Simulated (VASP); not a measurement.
# Cd6S6: results and run times by method

The system is a supercell of composition Cd6S6. A run at the r²SCAN level (12 atoms, 9×9×2 k mesh) needed 19 min in VASP, with 1 MPI rank on an Intel Xeon.

Cell: 12 atoms, edges of 4.157, 4.157 and 20.365 Å, angles of 90°, 90° and 120°, 25.40 Å³ per atom. Single point with forces and stress, run with VASP 6.6.1. Settings: plane waves to 440 eV with PAW (Cd, S); a 9×9×2 k mesh; no spin polarisation. r²SCAN took 19 min with 1 MPI rank on an Intel Xeon. Result: gap 1.54 eV, pressure 0.1 GPa.

The time of r²SCAN includes a first step with PBE, which took 5.0 min.

Another structure of this composition: 12 atoms, edges of 4.191, 4.191 and 20.531 Å, angles of 90°, 90° and 120°, 26.02 Å³ per atom. Single point with forces and stress, run with VASP 6.6.1. Settings: plane waves to 400 eV with PAW (Cd, S); a 9×9×2 k mesh; no spin polarisation. PBE took 4.5 min with 1 MPI rank on an AMD EPYC (Zen 5). Result: gap 1.04 eV, pressure −0.1 GPa.

Each step of the r²SCAN run was launched with `mpirun -np 1 vasp_std > vasp.out`.

Times are wall-clock times, each measured once on a host shared with other jobs, which makes it rough. Gaps lie between the cell's highest filled and lowest empty level on the k mesh. The results hold for the settings shown, and need not be converged.
